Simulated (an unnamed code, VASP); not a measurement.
# How long does r²SCAN take for VS2?

The system is a crystal of composition VS2. A relaxation of cell and atoms at the r²SCAN level (9 atoms, 6×6×1 k mesh) finished in 3.0 min in the unnamed code, on 2 threads of an Arm Neoverse V1.

Starting cell: 9 atoms, space group P-6m2, edges of 3.130, 3.130 and 28.233 Å, angles of 90°, 90° and 120°, 26.62 Å³ per atom. Relaxation of cell and atoms, run with the unnamed code. Further output: populations. Settings: plane waves to 500 eV with PAW; a 6×6×1 k mesh; spin-polarised. r²SCAN took 3.0 min on 2 threads of an Arm Neoverse V1. Result: relaxed volume 27.20 Å³/atom, gap 0.14 eV, net moment 2.98 μB.

Starting cell: 3 atoms, space group P3m1, edges of 3.402, 3.402 and 6.076 Å, angles of 90°, 90° and 120°, 20.30 Å³ per atom. Relaxation of cell and atoms, computed with VASP 6.6.1. Further output: populations. Settings: plane waves to 600 eV with PAW (S, V_sv); a 5×5×3 k mesh; spin-polarised; PBE. Result: relaxed volume 20.96 Å³/atom, no gap.

The r²SCAN run was launched with `dft run input.yaml --threads 2 --pin off --max-ram 5120MiB --backend cpu --events-out ev --progress --plain --runs-dir out`.

Times are wall-clock times, each measured once on a shared host, where other jobs can slow it. The unnamed code was a development build of December 2026, and later builds may differ in speed. With spin, its times can include a search for a lower state. Gaps are read on the k mesh, which can miss the band edges. Some runs may not have reached the lowest state. Results belong to these settings; their convergence is not shown here.
